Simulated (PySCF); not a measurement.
# CCl4 at 3 levels of theory: results, times and hardware

CCl4 has 5 atoms, and is taken here as neutral and with spin multiplicity 1. A run at the PBE0-D3(BJ)/ma-def2-TZVP level (199 basis functions) needed 6.7 s in PySCF, on 1 thread of an Arm Neoverse V1. Every run below took under ten seconds.

Neighbour distances: C–Cl 1.76 Å. No bond of normal length joins CCl3 and Cl, which come within 2.56 Å. Single points, computed with PySCF 2.14.0 (with in-house routines). Settings: ma-def2-TZVP (199 functions); density fitting. Hardware for each run: 1 thread of an Arm Neoverse V1.

| Method | Energy (hartree) | HOMO–LUMO gap (eV) | Dipole (D) | Wall time |
| --- | --- | --- | --- | --- |
| B97-2 | −1879.01208 | 3.27 | 3.59 | 7.4 s |
| PBE0-D3(BJ) | −1878.24160 | 3.61 | 3.58 | 6.7 s |
| ωB97X-D3(BJ) | −1878.90980 | 8.06 | 3.64 | 8.5 s |

Each time is the wall time of a single run on a host shared with other jobs, which makes it rough. Results belong to these settings; their convergence is not shown here.
